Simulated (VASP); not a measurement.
# CdZn3Te4: results and run times by method

The system is an interface cell of composition CdZn3Te4. A run at the HSE06 level (8 atoms, 4×4×1 k mesh) needed 55 min in VASP, with 1 MPI rank on an Intel Xeon.

Cell: 8 atoms, edges of 4.289, 4.289 and 12.610 Å, angles of 90°. Single points with forces and stress, run with VASP 6.6.1. Settings: plane waves to 400 eV with PAW (Cd, Te, Zn); no spin polarisation.

| Method | k mesh | Gap (eV) | Largest force (eV/Å) | Wall time | Hardware | Notes |
| --- | --- | --- | --- | --- | --- | --- |
| PBEsol | 6×6×2 | 1.02 | 0.015 | 2.8 min | 1 MPI rank, AMD EPYC (Zen 5) |  |
| HSE06 | 4×4×1 | 1.98 | 0.013 | 55 min | 1 MPI rank, Intel Xeon | also fields on a grid |

No ratio is drawn from the two times, since the runs differ in hardware and settings. The time of HSE06 includes a first step with PBE, which took 45 s.

Each step of the HSE06 run was launched with `mpirun -np 1 vasp_std > vasp.out`.

Times are wall-clock times, each measured once on a shared host, where other jobs can slow it. Gaps lie between the cell's highest filled and lowest empty level on the k mesh. Results belong to these settings; their convergence is not shown here.
